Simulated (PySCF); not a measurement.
# The cost of calculations on C2H6BO

C2H6BO (SMILES B[CH-]OC) has 10 atoms, and is taken here with a charge of −1 and with spin multiplicity 1. A run at the B3LYP/pcseg-2 level (204 basis functions) needed 9.3 s in PySCF, on 1 thread of an Intel Xeon at 2.5 GHz. Every run below took under a minute.

Neighbour distances: C–O 1.38 to 1.46 Å, B–C 1.43 Å, C–H 1.10 to 1.11 Å, B–H 1.21 Å. NMR calculation, run with PySCF 2.14.0 (with in-house routines). Settings: pcSseg-1 (98 functions); density fitting. PBE0 took 11 s on 1 thread of an Intel Xeon at 2.5 GHz. Result: mean C shielding 72.7 ppm, mean H shielding 27.89 ppm, HOMO–LUMO gap 5.74 eV.

The geometry is the same as above. Single point, computed with PySCF 2.14.0 (with in-house routines). Settings: pcseg-2 (204 functions); density fitting. B3LYP took 9.3 s on 1 thread of an Intel Xeon at 2.5 GHz. Result: energy −179.95080 hartree, HOMO–LUMO gap 4.08 eV.

The highest filled level lies above zero in at least one run, where the extra charge is then held only by the finite basis.

Each time is the wall time of a single run on a host shared with other jobs, which makes it rough. Results belong to these settings; their convergence is not shown here.
